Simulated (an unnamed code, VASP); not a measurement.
# MoPd3Sb4: results and run times by method

The system is a crystal of composition MoPd3Sb4. A relaxation of cell and atoms at the r²SCAN+rVV10 level (8 atoms, 6×6×2 k mesh) finished in 5.0 min in the unnamed code, on 4 threads of an Arm Neoverse V1.

Starting cell: 8 atoms, space group Pmm2, edges of 3.532, 4.113 and 10.477 Å, angles of 90°, 19.02 Å³ per atom. Relaxation of cell and atoms, computed with the unnamed code. Settings: plane waves to 500 eV with PAW; a 6×6×2 k mesh; no spin polarisation. r²SCAN+rVV10 took 5.0 min on 4 threads of an Arm Neoverse V1. Result: relaxed volume 19.36 Å³/atom, no gap.

The cell is the same as at the start above. Single point with forces and stress, computed with VASP 6.6.1. Settings: plane waves to 500 eV with PAW (Mo_sv, Pd, Sb); a 6×6×2 k mesh; no spin polarisation; PBEsol with 1 MPI rank on an Intel Xeon. Result: no gap, pressure −0.1 GPa, largest force 0.016 eV/Å.

The r²SCAN+rVV10 run was launched with `dft run input.yaml --threads 4 --pin off --max-ram 4608MiB --backend cpu --events-out ev --progress --plain --runs-dir out`.

Times are wall-clock times, each measured once on a shared host, where other jobs can slow it. The unnamed code was a development build of December 2026, and later builds may differ in speed. Results belong to these settings; their convergence is not shown here.
